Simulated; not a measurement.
# How long does ωB97M-V take for CH3NSTe?

CH3NSTe has 7 atoms, and is taken here with a charge of +1 and with spin multiplicity 2. A run at the ωB97M-V/def2-TZVPP level (196 basis functions) needed 27 s, on 2 threads of an AMD EPYC 9R45 (Zen 5).

Neighbour distances include: C–Te 2.14 Å, C–S 1.63 Å, C–N 1.34 Å, Te–H 1.65 Å. Single point with forces, run with an electronic-structure code. Settings: def2-TZVPP (196 functions); unrestricted; core potential. ωB97M-V took 27 s on 2 threads of an AMD EPYC 9R45 (Zen 5). Result: energy −760.52638 hartree.

Another geometry was used too. Neighbour distances include: C–Te 2.05 Å, C–S 1.56 Å, C–N 1.28 Å, Te–H 1.58 Å. The geometry need not be a minimum. Single point with forces, computed with an electronic-structure code. Settings: def2-TZVPP (196 functions); unrestricted; core potential. revPBE0-D4 took 26 s on 2 threads of an AMD EPYC 9R45 (Zen 5). Result: energy −760.56212 hartree.

The ωB97M-V run was launched with `dft run in.yaml --threads 2 --pin off --events-out ev --progress --plain --max-ram 4352MiB`.

Each time is the wall time of a single run on a host shared with other jobs, which makes it rough. The program was a development build of December 2026, and later builds may differ in speed. Unless noted, its times include a search for a lower state from other starts. Results belong to these settings; their convergence is not shown here.
